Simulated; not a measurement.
What PBEsol and HSE06 cost for Na15LiF16

The system is a periodic cell of composition Na15LiF16. A run at the HSE06 level (64 atoms, 1×1×1 k mesh) finished in 2.8 min, on 7 threads of an Arm Neoverse V2. Every run below took under five minutes.

Cell: 64 atoms, edges of 9.197 Å, angles of 90°, 12.15 Å³ per atom. Single point with forces, populations and analysis of states, computed with an electronic-structure code. Settings: plane waves to 420 eV with PAW; a 1×1×1 k mesh; no spin polarisation. HSE06 took 2.8 min on 7 threads of an Arm Neoverse V2. Result: gap 8.57 eV, largest force 0.017 eV/Å.

Starting cell: 64 atoms, edges of 9.185 Å, angles of 90°, 12.11 Å³ per atom. Relaxation of the atoms and part of the cell, run with an electronic-structure code. Further output: populations. Settings: plane waves to 420 eV with PAW; a 1×1×1 shifted k mesh; no spin polarisation; symmetry off. PBEsol took 59 s on 7 threads of an Arm Neoverse V2. Result: relaxed volume 12.15 Å³/atom, gap 6.84 eV.

The HSE06 run was launched with:
    dft run in.yaml --threads 7 --pin off --max-ram 26600MiB --runs-dir r --events-out ev --progress --plain

Each time is the wall time of a single run on a host shared with other jobs, which makes it rough. The times of the program are those of a development build of December 2026. Gaps are read on the k mesh, which can miss the band edges. Results belong to these settings; their convergence is not shown here.
